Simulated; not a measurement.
# How long does HSE06 take for CuAlS2?

The system is a periodic cell of composition CuAlS2. A run at the HSE06 level (64 atoms, 1×1×1 k mesh) finished in 30 s, on one NVIDIA H100 GPU and 4 threads of an AMD EPYC 7R13 (Zen 3).

Cell: 64 atoms, edges of 10.509, 10.509 and 10.461 Å, angles of 90°, 18.05 Å³ per atom. Single points with forces, populations and analysis of states, computed with an electronic-structure code. Settings: a 1×1×1 k mesh; no spin polarisation. Each run used one NVIDIA H100 GPU and 4 threads of an AMD EPYC 7R13 (Zen 3).

| Method | Basis | Gap (eV) | Largest force (eV/Å) | Wall time | Notes |
| --- | --- | --- | --- | --- | --- |
| r²SCAN | PAW, 500 eV | 2.23 | 0.400 | 5.6 s | also fields on a grid |
| HSE06 | PAW, 420 eV | 3.10 | 0.624 | 30 s |  |

No cost ratio is given, since the runs differ in settings.

The HSE06 run was launched with `dft run in.yaml --threads 4 --pin off --max-ram 42750MiB --runs-dir r --events-out ev --progress --plain --backend cuda --devices 0, --max-vram 37GiB`.

Times are wall-clock times, each measured once on a shared host, where other jobs can slow it. Other jobs may have used the GPU too. The program was a development build of December 2026, and later builds may differ in speed. Gaps are read on the k mesh, which can miss the band edges. The results hold for the settings shown, and need not be converged.
